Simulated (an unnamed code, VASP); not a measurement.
# The cost of calculations on Ba

The system is a crystal of composition Ba. A run at the HSE06 level (1 atom, 5×5×5 k mesh) finished in the unnamed code.

Starting cell: 1 atom, space group Fm-3m, edges of 4.454 Å, angles of 60°, 62.50 Å³ per atom. Relaxations of cell and atoms, computed with VASP 6.6.1. Settings: plane waves to 600 eV with PAW (Ba_sv); a 9×9×9 k mesh; no spin polarisation. Each run used 1 MPI rank on an Intel Xeon Platinum 8259CL (Cascade Lake).

| Method | Relaxed volume (Å³/atom) | Gap (eV) | Wall time |
| --- | --- | --- | --- |
| LDA | 53.98 | none | 68 s |
| PBE | 64.54 | none | 62 s |
| r²SCAN | 67.46 | none | 8.5 min |

No ratio to PBE is drawn for r²SCAN, since the runs differ in settings. The cell relaxes to 67.46 Å³ per atom with r²SCAN, against 64.54 with PBE. The time of r²SCAN includes a first step with PBE, which took 21 s. A busy host probably lengthened the run of LDA.

Another cell: 1 atom, space group Fm-3m, edges of 4.494 Å, angles of 60°, 64.19 Å³ per atom. Single points, computed with the unnamed code. Settings: plane waves to 420 eV with PAW (another set); a 5×5×5 k mesh; no spin polarisation. Each run used 4 threads of an Intel Xeon Platinum 8488C (Sapphire Rapids).

| Method | Gap (eV) | Notes |
| --- | --- | --- |
| PBE | 0.10 |  |
| HSE06 | 0.41 | also fields on a grid |

From PBE to HSE06 the gap goes from 0.10 to 0.41 eV.

The HSE06 run was launched with `dft run input.yaml --threads 4 --pin off --max-ram 8192MiB --backend cpu --events-out ev --progress --plain --runs-dir out`.

Times are wall-clock times, each measured once on a host shared with other jobs, which makes it rough. The unnamed code was a development build of December 2026. Gaps are read on the k mesh, which can miss the band edges. Results belong to these settings; their convergence is not shown here.
